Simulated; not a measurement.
The cost of calculations on C5H6BN

C5H6BN (SMILES BC=CC=CC#N) has 13 atoms, and is taken here as neutral and with spin multiplicity 1. A run at the CCSD(T)/def2-SVP level (128 basis functions) took 9.6 s, on 2 threads of an Intel Xeon 6975P-C (Granite Rapids). Every run below took under ten seconds.

Neighbour distances include: C–N 1.16 Å, C–C 1.35 to 1.45 Å, B–C 1.54 Å, C–H 1.09 to 1.10 Å. Single points, computed with an electronic-structure code. Hardware for each run: 2 threads of an Intel Xeon 6975P-C (Granite Rapids).

Method   Basis                       Energy (hartree)  Correlation energy (hartree)  Wall time  Notes
MP2      def2-TZVPP (301 functions)  −273.07377        −1.06428                      7.2 s      7 frozen orbitals
CCSD(T)  def2-SVP (128 functions)    −272.67600        −0.97107                      9.6 s      7 frozen orbitals

No ratio is drawn from the two times, since the runs differ in settings.

Another geometry was used too. Neighbour distances include: C–N 1.15 Å, C–C 1.35 to 1.43 Å, B–C 1.54 Å, C–H 1.08 to 1.09 Å. Single point, run with an electronic-structure code. Settings: def2-SVP (128 functions); no search from other starts. r²SCAN-D4 took 1.1 s on 2 threads of an Intel Xeon 6975P-C (Granite Rapids). Result: energy −273.29371 hartree, HOMO–LUMO gap 3.13 eV.

The CCSD(T)/def2-SVP run was launched with:
    dft run input.yaml --threads 2 --pin off --max-ram 5220MiB --events-out events.jsonl --progress --plain --runs-dir runs

Each time is the wall time of a single run on a shared host, where other jobs can slow it. The times of the program are those of a development build of December 2026. Unless noted, its times include a search for a lower state from other starts. The results hold for the settings shown, and need not be converged.
